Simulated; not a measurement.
SnSi2H2 at 2 levels of theory: results, times and hardware

SnSi2H2 has 5 atoms, and is taken here as neutral and with spin multiplicity 1. A run at the r²SCAN-D4/def2-SVP level (72 basis functions) needed 3.9 s, on 1 thread of an Intel Xeon at 2.5 GHz (Skylake/Cascade Lake). Every run below took under ten seconds.

Neighbour distances: Sn–Si 2.54 to 2.74 Å, Si–Si 2.35 Å, Si–H 1.48 Å. No bond of normal length joins SnSi2H and H, which come within 2.18 Å. Single points, run with an electronic-structure code. Hardware for each run: 1 thread of an Intel Xeon at 2.5 GHz (Skylake/Cascade Lake).

Method     Basis                    Energy (hartree)  Wall time  Notes
r²SCAN-D4  def2-SVP (72 functions)  −794.19846        3.9 s      no search from other starts; core potential
HF         STO-3G (47 functions)    −6535.41826       2.5 s

No cost ratio is given, since the runs differ in settings.

The r²SCAN-D4/def2-SVP run was launched with:
    dft run input.yaml --threads 1 --pin off --max-ram 2610MiB --events-out events.jsonl --progress --plain --runs-dir runs

Times are wall-clock times, each measured once on a shared host, where other jobs can slow it. The times of the program are those of a development build of December 2026. Unless noted, its times include a search for a lower state from other starts. The results hold for the settings shown, and need not be converged.
